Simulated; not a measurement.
# Timings for Si2H6S2: LDA, CCSD(T) and more

Si2H6S2 (SMILES [SiH3][SiH2]SS) has 10 atoms, and is taken here as neutral and with spin multiplicity 1. A run at the CCSD(T)/def2-TZVPP level (252 basis functions) finished in 81 s, on 4 threads of an Arm Neoverse V2. Every run below took under five minutes.

Neighbour distances include: S–S 2.06 Å, Si–S 2.15 Å, Si–Si 2.34 Å, S–H 1.35 Å. Single points, run with an electronic-structure code. Each run used 4 threads of an Arm Neoverse V2.

| Method | Basis | Energy (hartree) | Correlation energy (hartree) | HOMO–LUMO gap (eV) | Dipole (D) | Wall time | Notes |
| --- | --- | --- | --- | --- | --- | --- | --- |
| LDA | def2-TZVPP (252 functions) | −1373.93034 | – | 3.61 | – | 1.2 s |  |
| BLYP-D4 | def2-TZVPP (252 functions) | −1379.03890 | – | 3.69 | – | 1.9 s |  |
| B97M-V | def2-TZVPP (252 functions) | −1378.68958 | – | 4.27 | – | 8.0 s |  |
| r²SCAN-D4 | def2-TZVPP (252 functions) | −1378.93243 | – | 4.13 | 1.21 | 5.0 s | also forces |
| HSE06-D4 | def2-TZVPP (252 functions) | −1378.49507 | – | 5.03 | – | 3.4 s |  |
| PBE0-D4 | def2-TZVPP (252 functions) | −1378.52398 | – | 5.80 | – | 3.2 s |  |
| r²SCANh-D4 | def2-TZVPP (252 functions) | −1378.92576 | – | 4.90 | – | 5.5 s |  |
| B2PLYP | def2-TZVPP (252 functions) | −1378.53528 | – | – | – | 4.5 s | 20 frozen orbitals |
| MP2 | def2-QZVPP (460 functions) | −1377.18251 | −0.65601 | – | – | 16 s | 20 frozen orbitals |
| RPA@PBE | def2-TZVPP (252 functions) | −1377.53584 | −1.11452 | – | – | 3.5 s | 20 frozen orbitals |
| CCSD(T) | def2-TZVPP (252 functions) | −1377.19283 | −0.70696 | – | – | 81 s | 20 frozen orbitals |

At the same numerical settings on the same kind of machine, B2PLYP/def2-TZVPP took about 3.6 times as long as LDA/def2-TZVPP, RPA@PBE/def2-TZVPP about 2.8 times and CCSD(T)/def2-TZVPP about 64 times. No ratio to LDA/def2-TZVPP is drawn for r²SCAN-D4/def2-TZVPP or MP2/def2-QZVPP, since the runs differ in settings.

The CCSD(T)/def2-TZVPP run was launched with `dft run in.yaml --threads 4 --pin off --events-out ev --progress --plain --max-ram 10444MiB`.

Times are wall-clock times, each measured once on a host shared with other jobs, which makes it rough. The times of the program are those of a development build of December 2026. Unless noted, its times include a search for a lower state from other starts. Results belong to these settings; their convergence is not shown here.
